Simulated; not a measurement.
# C2H6FGa at 3 levels of theory: results, times and hardware

C2H6FGa has 10 atoms, and is taken here as neutral and with spin multiplicity 3, which need not be its ground state. A run at the PBE0-D4/def2-TZVP level (177 basis functions) finished in 4.0 s, on 4 threads of an Arm Neoverse V1. Every run below took under ten seconds.

Neighbour distances: Ga–F 1.78 Å, Ga–C 1.97 Å, C–H 1.10 Å. Single points, computed with an electronic-structure code. Settings: def2-TZVP (177 functions); unrestricted; no search from other starts. Each one ran with 4 threads of an Arm Neoverse V1.
- PBE-D4 (started from an earlier run): 2.8 s; energy −2103.96411 hartree
- r²SCAN-D4 (started from an earlier run): 7.0 s; energy −2104.35897 hartree
- PBE0-D4: 4.0 s; energy −2104.00447 hartree

No ratio to PBE-D4 is drawn for r²SCAN-D4 or PBE0-D4, because of different settings or a start from an earlier run.

The PBE0-D4 run was launched with `dft run in.yaml --threads 4 --pin off --events-out ev --progress --plain --max-ram 3916MiB`.

Times are wall-clock times, each measured once on a shared host, where other jobs can slow it. The program was a development build of December 2026, and later builds may differ in speed. Results belong to these settings; their convergence is not shown here.
